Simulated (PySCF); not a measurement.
# How long does PBE0 take for C7H6N2O?

C7H6N2O (SMILES Nc1cccc2cnoc12) has 16 atoms, and is taken here as neutral and with spin multiplicity 1. A TDDFT calculation at the PBE0/def2-SVPD level (251 basis functions) finished in 58 s in PySCF, on 1 thread of an Arm Neoverse V2. Every run below took under a minute.

Neighbour distances include: N–O 1.36 Å, C–O 1.35 Å, C–N 1.30 to 1.37 Å, C–C 1.38 to 1.43 Å. TDDFT calculations with polarisability, run with PySCF 2.14.0 (with in-house routines). Settings: density fitting. Hardware for each run: 1 thread of an Arm Neoverse V2.

| Method | Basis | Lowest singlet excitation (eV) | HOMO–LUMO gap (eV) | Wall time | Notes |
| --- | --- | --- | --- | --- | --- |
| revPBE | def2-SVP (170 functions) | 3.70 | 3.19 | 22 s | 1 singlet and 2 triplets; continuum solvent, water |
| PBE0 | def2-SVPD (251 functions) | 4.40 | 5.14 | 58 s | 6 singlets and 2 triplets; also fields on a grid |

No ratio is drawn from the two times, since the runs differ in settings.

Each time is the wall time of a single run on a shared host, where other jobs can slow it. The results hold for the settings shown, and need not be converged.
